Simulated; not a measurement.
# The cost of calculations on K7O3

K7O3 has 10 atoms, and is taken here with a charge of +1 and with spin multiplicity 1. A run at the RPA@PBE/def2-TZVP level (324 basis functions) finished in 34 s, on 4 threads of an Arm Neoverse V1, building on an earlier run. Every run below took under a minute.

Neighbour distances: K–K 3.51 to 4.73 Å, K–O 2.43 to 3.09 Å, O–O 1.53 Å. Single points, run with an electronic-structure code. Settings: no search from other starts. Each run used 4 threads of an Arm Neoverse V1.

| Method | Basis | Energy (hartree) | Correlation energy (hartree) | HOMO–LUMO gap (eV) | Wall time | Notes |
| --- | --- | --- | --- | --- | --- | --- |
| PBE-D4 | def2-TZVP (324 functions) | −4423.48861 | – | 0.86 | 16 s | started from an earlier run; also forces |
| r²SCAN-D4 | def2-TZVP (324 functions) | −4424.86263 | – | 0.85 | 29 s | started from an earlier run |
| HF | STO-3G (106 functions) | −4373.16912 | – | 5.21 | 1.4 s |  |
| B3LYP-D4 | def2-TZVP (324 functions) | −4425.33208 | – | 1.35 | 29 s | started from an earlier run |
| PBE0-D4 | def2-TZVP (324 functions) | −4423.78269 | – | 1.49 | 29 s | started from an earlier run |
| r²SCANh-D4 | def2-TZVP (324 functions) | −4424.84214 | – | 1.10 | 38 s | started from an earlier run |
| RPA@PBE | def2-TZVP (324 functions) | −4421.54171 | −2.96377 | – | 34 s | 38 frozen orbitals; started from an earlier run |

No ratio to PBE-D4/def2-TZVP is drawn for the higher levels, since the runs differ in settings.

The RPA@PBE/def2-TZVP run was launched with `dft run in.yaml --threads 4 --pin off --events-out ev --progress --plain --max-ram 4787MiB`.

Each time is the wall time of a single run on a host shared with other jobs, which makes it rough. The program was a development build of December 2026, and later builds may differ in speed. Results belong to these settings; their convergence is not shown here.
